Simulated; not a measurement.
# SnGeSiH2O at 2 levels of theory: results, times and hardware

SnGeSiH2O (SMILES [H+].[SiH]#[Sn][O+]=[Ge-2]) has 6 atoms, and is taken here as neutral and with spin multiplicity 1. A run at the r²SCAN-D4/def2-SVP level (100 basis functions) finished in 9.0 s, on 1 thread of an Arm Neoverse N1.

Neighbour distances: Sn–Si 2.56 Å, Sn–O 2.44 Å, Ge–O 1.62 Å, Si–H 1.54 Å. No bond of normal length joins SnGeSiHO and H, which come within 2.24 Å. Single points, run with an electronic-structure code. Hardware for each run: 1 thread of an Arm Neoverse N1.

| Method | Basis | Energy (hartree) | HOMO–LUMO gap (eV) | Wall time | Notes |
| --- | --- | --- | --- | --- | --- |
| r²SCAN-D4 | def2-SVP (100 functions) | −2656.74560 | 0.80 | 9.0 s | no search from other starts; core potential |
| HF | STO-3G (61 functions) | −8375.47441 | – | 3.3 s |  |

No ratio is drawn from the two times, since the runs differ in settings.

The r²SCAN-D4/def2-SVP run was launched with `dft run input.yaml --threads 1 --pin off --max-ram 2610MiB --events-out events.jsonl --progress --plain --runs-dir runs`.

Times are wall-clock times, each measured once on a host shared with other jobs, which makes it rough. The program was a development build of December 2026, and later builds may differ in speed. Unless noted, its times include a search for a lower state from other starts. The results hold for the settings shown, and need not be converged.
